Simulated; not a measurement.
# The cost of calculations on C5H13BO

C5H13BO (SMILES BOC(C)C(C)C) has 20 atoms, and is taken here as neutral and with spin multiplicity 1. A run at the r²SCAN-D4/def2-SVP level (163 basis functions) finished in 2.5 s, on 4 threads of an Arm Neoverse V1. Every run below took under ten seconds.

Neighbour distances include: C–O 1.41 Å, B–O 1.32 Å, C–C 1.53 to 1.54 Å, C–H 1.09 to 1.10 Å. Single points, computed with an electronic-structure code. Each run used 4 threads of an Arm Neoverse V1.

| Method | Basis | Energy (hartree) | Wall time | Notes |
| --- | --- | --- | --- | --- |
| r²SCAN-D4 | def2-SVP (163 functions) | −298.06140 | 2.5 s | no search from other starts |
| HF | STO-3G (48 functions) | −292.89059 | 0.24 s |  |

No cost ratio is given, since the runs differ in settings.

The r²SCAN-D4/def2-SVP run was launched with `dft run input.yaml --threads 4 --pin off --max-ram 7830MiB --events-out events.jsonl --progress --plain --runs-dir runs`.

Times are wall-clock times, each measured once on a host shared with other jobs, which makes it rough. The times of the program are those of a development build of December 2026. Unless noted, its times include a search for a lower state from other starts. Results belong to these settings; their convergence is not shown here.
